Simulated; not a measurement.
# C2H7Si2: results and run times by method

C2H7Si2 (SMILES C=C[SiH2][SiH2]) has 11 atoms, and is taken here as neutral and with spin multiplicity 2. A run at the CCSD(T)/def2-TZVPP level (244 basis functions) needed 9.8 min, on 4 threads of an Intel Xeon Platinum 8175M (Skylake).

Neighbour distances include: Si–Si 2.33 Å, Si–C 1.86 Å, C–C 1.33 Å, Si–H 1.49 Å. Single points, computed with an electronic-structure code. Settings: unrestricted. Hardware for each run: 4 threads of an Intel Xeon Platinum 8175M (Skylake).

| Method | Basis | Energy (hartree) | Correlation energy (hartree) | Dipole (D) | Wall time | Notes |
| --- | --- | --- | --- | --- | --- | --- |
| LDA | def2-TZVPP (244 functions) | −656.27434 | – | – | 1.9 s |  |
| BLYP-D4 | def2-TZVPP (244 functions) | −659.34492 | – | – | 3.1 s |  |
| B97M-V | def2-TZVPP (244 functions) | −659.23199 | – | – | 11 s |  |
| r²SCAN-D4 | def2-TZVPP (244 functions) | −659.27597 | – | 0.88 | 6.5 s | also forces |
| HSE06-D4 | def2-TZVPP (244 functions) | −659.02027 | – | – | 6.5 s |  |
| PBE0-D4 | def2-TZVPP (244 functions) | −659.03924 | – | – | 5.5 s |  |
| r²SCAN0-D4 | def2-TZVPP (244 functions) | −659.26165 | – | – | 9.0 s |  |
| B2PLYP | def2-TZVPP (244 functions) | −659.05498 | – | – | 7.5 s | 12 frozen orbitals |
| MP2 | def2-QZVPP (464 functions) | −658.27557 | −0.58998 | – | 64 s | 12 frozen orbitals |
| RPA@PBE | def2-TZVPP (244 functions) | −658.63200 | −1.02013 | – | 7.5 s | 12 frozen orbitals |
| CCSD(T) | def2-TZVPP (244 functions) | −658.30218 | −0.63780 | – | 9.8 min | 12 frozen orbitals |

No ratio to LDA/def2-TZVPP is drawn for the higher levels, because of different settings or searches for a lower state.

The CCSD(T)/def2-TZVPP run was launched with `dft run in.yaml --threads 4 --pin off --events-out ev --progress --plain --max-ram 10444MiB`.

Each time is the wall time of a single run on a host shared with other jobs, which makes it rough. The times of the program are those of a development build of December 2026. Unless noted, its times include a search for a lower state from other starts. Results belong to these settings; their convergence is not shown here.
